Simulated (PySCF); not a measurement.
# OsH8 at 4 levels of theory: results, times and hardware

OsH8 has 9 atoms, and is taken here as neutral and with spin multiplicity 1. A run at the B3LYP level (72 basis functions) finished in 3.3 s in PySCF, on 2 threads of an Arm Neoverse V1, building on an earlier run.

Neighbour distances: Os–H 1.61 to 1.69 Å. Single points with forces, run with PySCF 2.14.0. Settings: Os def2-SVP with ECP60, H def2-SVP (72 functions); density fitting; started from an earlier run. Hardware for each run: 2 threads of an Arm Neoverse V1.
- BP86: 3.1 s; energy −95.53282 hartree, HOMO–LUMO gap 2.95 eV, dipole 0.09 D
- B3LYP: 3.3 s; energy −95.39976 hartree, HOMO–LUMO gap 4.43 eV, dipole 0.15 D
- CAM-B3LYP: 4.2 s; energy −95.28426 hartree, HOMO–LUMO gap 7.21 eV, dipole 0.17 D
- PBE0: 2.9 s; energy −95.33910 hartree, HOMO–LUMO gap 4.90 eV, dipole 0.12 D

No ratio to BP86 is drawn for B3LYP, CAM-B3LYP or PBE0, because of a start from an earlier run.

The B3LYP run was launched with `OMP_NUM_THREADS=2 python run.py`.

Times are wall-clock times, each measured once on a shared host, where other jobs can slow it. Results belong to these settings; their convergence is not shown here.
